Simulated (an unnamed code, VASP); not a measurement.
# The cost of calculations on TiAg

The system is a crystal of composition TiAg. A relaxation of cell and atoms at the B3LYP level (2 atoms, 5×5×4 k mesh) needed 2.1 min in the unnamed code, on 2 threads of an Intel Xeon at 2.7 GHz.

Starting cell: 2 atoms, space group P4/mmm, edges of 2.902, 2.902 and 4.077 Å, angles of 90°, 17.17 Å³ per atom. Relaxations of cell and atoms, computed with the unnamed code. Settings: no spin polarisation.

| Method | Basis | k mesh | Relaxed volume (Å³/atom) | Gap (eV) | Wall time | Hardware | Notes |
| --- | --- | --- | --- | --- | --- | --- | --- |
| PBE | PAW, 420 eV | 9×9×7 | 17.20 | none | 13 s | 2 threads, Intel Xeon at 2.5 GHz (Skylake/Cascade Lake) |  |
| r²SCAN | PAW, 500 eV | 20×20×14 | 16.78 | none | 4.0 min | 1 thread, virtual AMD Turin (Zen 5) |  |
| HF | PAW, 420 eV | 5×5×4 | 18.90 | none | 82 s | 1 × NVIDIA H100 + 2 threads, AMD EPYC 7R13 (Zen 3) |  |
| B3LYP | PAW, 420 eV | 5×5×4 | 17.68 | none | 2.1 min | 2 threads, Intel Xeon at 2.7 GHz | also fields on a grid |
| HSE06 | PAW, 420 eV | 5×5×4 | 16.83 | none | 1.8 min | 1 × NVIDIA H100 + 2 threads, AMD EPYC 7R13 (Zen 3) | also fields on a grid |
| PBE0 | PAW, 420 eV | 5×5×4 | 17.16 | none | 58 s | 1 × NVIDIA H100 + 2 threads, AMD EPYC 7R13 (Zen 3) |  |

No ratio to PBE is drawn for the higher levels, since the runs differ in hardware and settings.

The cell is the same as at the start above. Single points with forces and stress, computed with VASP 6.6.1. Settings: no spin polarisation.

| Method | Basis | k mesh | Gap (eV) | Pressure (GPa) | Notes |
| --- | --- | --- | --- | --- | --- |
| PBE | PAW (Ag, Ti_sv), 520 eV | 6×6×4 | none | −0.3 |  |
| r²SCAN | PAW (Ag, Ti_sv), 520 eV | 6×6×4 | none | −2.3 |  |
| HF | PAW (Ag, Ti_sv), 400 eV | 5×5×4 | none | 10.0 |  |
| PBE0 | PAW (Ag, Ti_sv), 400 eV | 5×5×4 | none | −1.3 | also fields on a grid |

The B3LYP run was launched with `dft run input.yaml --threads 2 --pin off --max-ram 5632MiB --backend cpu --events-out ev --progress --plain --runs-dir out`.

Times are wall-clock times, each measured once on a shared host, where other jobs can slow it. Other jobs may have used the GPU too. The times of the unnamed code are those of a development build of December 2026. The results hold for the settings shown, and need not be converged.
